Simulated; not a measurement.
# The cost of calculations on BH2SO

BH2SO (SMILES [O-]BS) has 5 atoms, and is taken here with a charge of −1 and with spin multiplicity 1. A run at the CCSD(T)/def2-TZVPPD level (162 basis functions) took 23 s, on 2 threads of an Arm Neoverse V1. Every run below took under a minute.

Neighbour distances: B–S 1.97 Å, B–O 1.27 Å, S–H 1.34 Å, B–H 1.23 Å. Single points, run with an electronic-structure code. Settings: def2-TZVPPD (162 functions). Each run used 2 threads of an Arm Neoverse V1.
- PBE-D4: 1.6 s; energy −499.35120 hartree
- r²SCAN-D4: 3.1 s; energy −499.55697 hartree
- B3LYP-D4: 2.3 s; energy −499.67124 hartree
- PBE0-D4: 1.9 s; energy −499.38208 hartree, HOMO–LUMO gap 4.62 eV
- ωB97M-V: 6.5 s; energy −499.58078 hartree
- CCSD(T) (7 frozen orbitals): 23 s; energy −498.96913 hartree, correlation energy −0.58545 hartree

At the same numerical settings on the same kind of machine, r²SCAN-D4 took about 1.9 times as long as PBE-D4, ωB97M-V about 4.1 times and CCSD(T) about 14 times.

The CCSD(T) run was launched with `dft run in.yaml --threads 2 --pin off --events-out ev --progress --plain --max-ram 4352MiB`.

Each time is the wall time of a single run on a shared host, where other jobs can slow it. The times of the program are those of a development build of December 2026. Unless noted, its times include a search for a lower state from other starts. The results hold for the settings shown, and need not be converged.
